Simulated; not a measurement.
# Timings for GeSi2HF: HF and r²SCAN

GeSi2HF has 5 atoms, and is taken here as neutral and with spin multiplicity 1. A run at the r²SCAN-D4/def2-SVP level (87 basis functions) needed 1.2 s, on 2 threads of an Intel Xeon Platinum 8375C (Ice Lake). Every run below took under ten seconds.

Neighbour distances: Ge–Si 2.41 to 2.86 Å, Si–Si 2.19 Å, Si–F 1.65 Å, Ge–H 1.67 Å. Single points, run with an electronic-structure code. Each run used 2 threads of an Intel Xeon Platinum 8375C (Ice Lake).
- r²SCAN-D4 (def2-SVP, 87 functions; no search from other starts): 1.2 s; energy −2755.76254 hartree, HOMO–LUMO gap 1.75 eV
- HF (STO-3G, 42 functions): 0.40 s; energy −2721.37084 hartree

No cost ratio is given, since the runs differ in settings.

The r²SCAN-D4/def2-SVP run was launched with `dft run input.yaml --threads 2 --pin off --max-ram 4350MiB --events-out events.jsonl --progress --plain --runs-dir runs`.

Each time is the wall time of a single run on a host shared with other jobs, which makes it rough. The program was a development build of December 2026, and later builds may differ in speed. Unless noted, its times include a search for a lower state from other starts. Results belong to these settings; their convergence is not shown here.
